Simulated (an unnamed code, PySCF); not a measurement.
C6H12: results and run times by method

C6H12 (SMILES C=C(CC)CC) has 18 atoms, and is taken here as neutral and with spin multiplicity 1. A run at the CCSD(T)/def2-TZVPP level (354 basis functions) took 9.0 s in the unnamed code, on one NVIDIA H100 GPU and 2 threads of an AMD EPYC 7R13 (Zen 3).

Neighbour distances: C–C 1.33 to 1.52 Å, C–H 1.08 to 1.10 Å. Single points, computed with the unnamed code. Each one ran with one NVIDIA H100 GPU and 2 threads of an AMD EPYC 7R13 (Zen 3).

Method     Basis                       Energy (hartree)  Correlation energy (hartree)  HOMO–LUMO gap (eV)  Dipole (D)  Wall time  Notes
BLYP-D4    def2-TZVPP (354 functions)  −235.82174        –                             5.38                –           2.4 s
revPBE-D4  def2-TZVPP (354 functions)  −235.90209        –                             5.43                –           1.8 s
B97M-V     def2-TZVPP (354 functions)  −235.94441        –                             5.91                –           2.5 s
r²SCAN-D4  def2-TZVPP (354 functions)  −235.78528        –                             5.86                0.62        2.5 s      also forces
HSE06-D4   def2-TZVPP (354 functions)  −235.63301        –                             6.75                –           2.2 s
PBE0-D4    def2-TZVPP (354 functions)  −235.64911        –                             7.53                –           1.7 s
ωB97X-V    def2-TZVPP (354 functions)  −235.86884        –                             12.06               –           2.5 s
PBE-QIDH   def2-TZVPP (354 functions)  −235.60691        –                             –                   –           4.0 s      6 frozen orbitals
MP2        def2-QZVPP (702 functions)  −235.37566        −1.09856                      –                   –           4.0 s      6 frozen orbitals
RPA@PBE    def2-TZVPP (354 functions)  −235.95258        −1.74156                      –                   –           3.2 s      6 frozen orbitals
CCSD(T)    def2-TZVPP (354 functions)  −235.40885        −1.14273                      –                   –           9.0 s      6 frozen orbitals

No ratio to BLYP-D4/def2-TZVPP is drawn for the higher levels, because of different settings or a GPU on a shared host.

Another geometry was used too. Neighbour distances: C–C 1.32 to 1.53 Å, C–H 1.08 to 1.09 Å. Single points, computed with PySCF 2.14.0. Settings: 6-31G* (108 functions). Each one ran with 1 thread of an Intel Xeon at 2.7 GHz.

Method   Energy (hartree)  Correlation energy (hartree)  HOMO–LUMO gap (eV)  Dipole (D)  Notes
PBE      −235.49261        –                             5.54                0.48
r²SCAN   −235.67741        –                             5.95                0.50
B3LYP    −235.84536        –                             7.30                0.47
B2PLYP   −235.52697        –                             –                   –           6 frozen orbitals
CCSD(T)  −235.04634        −0.87201                      –                   –           6 frozen orbitals

The CCSD(T)/def2-TZVPP run was launched with:
    dft run in.yaml --threads 2 --pin off --events-out ev --progress --plain --max-ram 31744MiB --backend cuda --devices 0, --max-vram 18GiB

Each time is the wall time of a single run on a shared host, where other jobs can slow it. Other jobs may have used the GPU too. The times of the unnamed code are those of a development build of December 2026. Unless noted, its times include a search for a lower state from other starts. Results belong to these settings; their convergence is not shown here.
